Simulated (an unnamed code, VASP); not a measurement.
# How long does r²SCAN take for MgF2?

The system is a crystal of composition MgF2. A relaxation of cell and atoms at the r²SCAN+rVV10 level (6 atoms, 12×12×4 k mesh) finished in 82 s in the unnamed code, on 2 threads of an Intel Xeon Platinum 8259CL (Cascade Lake).

Starting cell: 6 atoms, space group P6_3mc, edges of 3.084, 3.084 and 9.129 Å, angles of 90°, 90° and 120°, 12.53 Å³ per atom. Relaxation of cell and atoms, run with the unnamed code. Settings: plane waves to 500 eV with PAW; a 12×12×4 k mesh; no spin polarisation. r²SCAN+rVV10 took 82 s on 2 threads of an Intel Xeon Platinum 8259CL (Cascade Lake). Result: relaxed volume 11.31 Å³/atom, gap 7.73 eV.

The cell is the same as at the start above. Single point with forces and stress, run with VASP 6.6.1. Settings: plane waves to 600 eV with PAW (F, Mg); a 9×9×2 k mesh; no spin polarisation; PBEsol. Result: gap 6.84 eV, pressure −0.7 GPa, largest force 0.036 eV/Å.

The r²SCAN+rVV10 run was launched with `dft run input.yaml --threads 2 --pin off --max-ram 2211MiB --backend cpu --events-out ev --progress --plain --runs-dir out`.

Times are wall-clock times, each measured once on a shared host, where other jobs can slow it. The times of the unnamed code are those of a development build of December 2026. Gaps are read on the k mesh, which can miss the band edges. Results belong to these settings; their convergence is not shown here.
